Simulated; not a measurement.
# C3H10N2Si at 4 levels of theory: results, times and hardware

C3H10N2Si (SMILES CC1CN[SiH]1N) has 16 atoms, and is taken here as neutral and with spin multiplicity 1. A run at the CCSD(T)/def2-SVP level (138 basis functions) needed 15 s, on 4 threads of an Arm Neoverse V2.

Neighbour distances include: Si–N 1.72 to 1.73 Å, Si–C 1.92 Å, C–N 1.47 Å, C–C 1.53 to 1.56 Å. Single points, computed with an electronic-structure code. Hardware for each run: 4 threads of an Arm Neoverse V2.

| Method | Basis | Energy (hartree) | Correlation energy (hartree) | HOMO–LUMO gap (eV) | Dipole (D) | Wall time | Notes |
| --- | --- | --- | --- | --- | --- | --- | --- |
| PBE0 | def2-SVPD (204 functions) | −518.73945 | – | 7.11 | 0.77 | 3.9 s | also forces |
| MP2 | def2-TZVPP (337 functions) | −518.45954 | −1.06263 | – | – | 5.7 s | 10 frozen orbitals |
| CCSD(T) | def2-SVP (138 functions) | −517.97963 | −0.95115 | – | – | 15 s | 10 frozen orbitals |

No ratio to PBE0/def2-SVPD is drawn for MP2/def2-TZVPP or CCSD(T)/def2-SVP, since the runs differ in settings.

Another geometry was used too. Neighbour distances include: Si–N 1.72 Å, Si–C 1.91 Å, C–N 1.46 Å, C–C 1.52 to 1.54 Å. Single point, run with an electronic-structure code. Settings: def2-SVP (138 functions); no search from other starts. r²SCAN-D4 took 1.5 s on 4 threads of an Arm Neoverse V2. Result: energy −518.93992 hartree.

The CCSD(T)/def2-SVP run was launched with `dft run input.yaml --threads 4 --pin off --max-ram 7830MiB --events-out events.jsonl --progress --plain --runs-dir runs`.

Each time is the wall time of a single run on a host shared with other jobs, which makes it rough. The times of the program are those of a development build of December 2026. Unless noted, its times include a search for a lower state from other starts. The results hold for the settings shown, and need not be converged.
